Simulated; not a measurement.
CuGaS2 at 2 levels of theory: results, times and hardware

The system is a periodic cell of composition CuGaS2. A run at the HSE06 level (64 atoms, 1×1×1 k mesh) needed 44 s, on one NVIDIA H100 GPU and 4 threads of an AMD EPYC 7R13 (Zen 3). Every run below took under a minute.

Cell: 64 atoms, edges of 10.561, 10.561 and 10.484 Å, angles of 90°, 18.27 Å³ per atom. Single points with forces, populations and analysis of states, computed with an electronic-structure code. Settings: a 1×1×1 k mesh; no spin polarisation. Each run used one NVIDIA H100 GPU and 4 threads of an AMD EPYC 7R13 (Zen 3).

Method  Basis        Gap (eV)  Largest force (eV/Å)  Wall time
r²SCAN  PAW, 500 eV  1.26      0.403                 5.8 s
HSE06   PAW, 420 eV  2.18      0.645                 44 s

No ratio is drawn from the two times, since the runs differ in settings.

The HSE06 run was launched with:
    dft run in.yaml --threads 4 --pin off --max-ram 42750MiB --runs-dir r --events-out ev --progress --plain --backend cuda --devices 0, --max-vram 37GiB

Times are wall-clock times, each measured once on a host shared with other jobs, which makes it rough. Other jobs may have used the GPU too. The program was a development build of December 2026, and later builds may differ in speed. Gaps are read on the k mesh, which can miss the band edges. The results hold for the settings shown, and need not be converged.
